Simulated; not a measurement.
# Timings for Ge13Si3C16: PBEsol and HSE06

The system is a periodic cell of composition Ge13Si3C16. A run at the HSE06+SOC level (128 atoms, 1×1×1 k mesh) took 10 min, on one NVIDIA GB200 GPU and 8 threads of an Arm Neoverse V2.

Cell: 128 atoms, space group P1, edges of 12.800 Å, angles of 60°, 11.59 Å³ per atom. Single point with forces, populations and analysis of states, computed with an electronic-structure code. Settings: plane waves to 420 eV with PAW; a 1×1×1 k mesh; noncollinear spin. HSE06+SOC took 10 min on one NVIDIA GB200 GPU and 8 threads of an Arm Neoverse V2. Result: gap 2.35 eV, largest force 0.115 eV/Å.

Starting cell: 128 atoms, space group P1, edges of 12.800 Å, angles of 60°, 11.58 Å³ per atom. Relaxation of the atoms and part of the cell, computed with an electronic-structure code. Further output: populations. Settings: plane waves to 420 eV with PAW; a 1×1×1 shifted k mesh; no spin polarisation. PBEsol took 5.9 s on one NVIDIA GB200 GPU and 8 threads of an Arm Neoverse V2. Result: relaxed volume 11.59 Å³/atom, gap 2.43 eV.

The HSE06+SOC run was launched with `dft run in.yaml --threads 8 --pin off --max-ram 118750MiB --runs-dir r --events-out ev --progress --plain --backend cuda --devices 0, --max-vram 170GiB`.

Times are wall-clock times, each measured once on a host shared with other jobs, which makes it rough. Other jobs may have used the GPU too. The program was a development build of December 2026, and later builds may differ in speed. With spin, its times can include a search for a lower state. Gaps are read on the k mesh, which can miss the band edges. The results hold for the settings shown, and need not be converged.
